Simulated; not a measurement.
# The cost of calculations on Au20

Au20 has 20 atoms, and is taken here with a charge of −1 and with spin multiplicity 2. A run at the PBE0-D4/def2-TZVP level (800 basis functions) took 24 s, on one NVIDIA H100 GPU and 4 threads of an AMD EPYC 7R13 (Zen 3), building on an earlier run.

Neighbour distances: Au–Au 2.66 to 2.88 Å. Single points, computed with an electronic-structure code. Settings: def2-TZVP (800 functions); unrestricted; no search from other starts; density fitting; core potential; started from an earlier run. Each one ran with one NVIDIA H100 GPU and 4 threads of an AMD EPYC 7R13 (Zen 3).
- LDA: 11 s; energy −2712.18757 hartree
- PBE-D4 (also forces): 13 s; energy −2716.73479 hartree
- r²SCAN-D4: 16 s; energy −2717.03265 hartree
- PBE0-D4: 24 s; energy −2715.69620 hartree

No ratio to PBE-D4 is drawn for r²SCAN-D4 or PBE0-D4, since the runs differ in settings.

The PBE0-D4 run was launched with `dft run in.yaml --threads 4 --pin off --events-out ev --progress --plain --max-ram 66560MiB --backend cuda --devices 0, --max-vram 37GiB`.

Each time is the wall time of a single run on a host shared with other jobs, which makes it rough. Other jobs may have used the GPU too. The program was a development build of December 2026, and later builds may differ in speed. Results belong to these settings; their convergence is not shown here.
